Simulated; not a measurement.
Timings for ZrPd2Al: PBE and r²SCAN

The system is a crystal of composition ZrPd2Al. A relaxation of cell and atoms at the r²SCAN level (4 atoms, 12×12×12 k mesh) finished in 44 s, on 1 thread of an Intel Xeon Platinum 8488C (Sapphire Rapids). Every run below took under a minute.

Starting cell: 4 atoms, space group Fm-3m, edges of 4.543 Å, angles of 60°, 16.57 Å³ per atom. Relaxations of cell and atoms, computed with an electronic-structure code. Settings: a 12×12×12 k mesh; no spin polarisation.

Method  Basis        Relaxed volume (Å³/atom)  Gap (eV)  Wall time  Hardware
PBE     PAW, 420 eV  16.86                     none      39 s       1 thread, Arm Neoverse V1
r²SCAN  PAW, 500 eV  16.56                     none      44 s       1 thread, Intel Xeon Platinum 8488C (Sapphire Rapids)

No cost ratio is given, since the runs differ in hardware and settings.

The r²SCAN run was launched with:
    dft run input.yaml --threads 1 --pin off --max-ram 2560MiB --backend cpu --events-out ev --progress --plain --runs-dir out

Each time is the wall time of a single run on a shared host, where other jobs can slow it. The program was a development build of December 2026, and later builds may differ in speed. The results hold for the settings shown, and need not be converged.
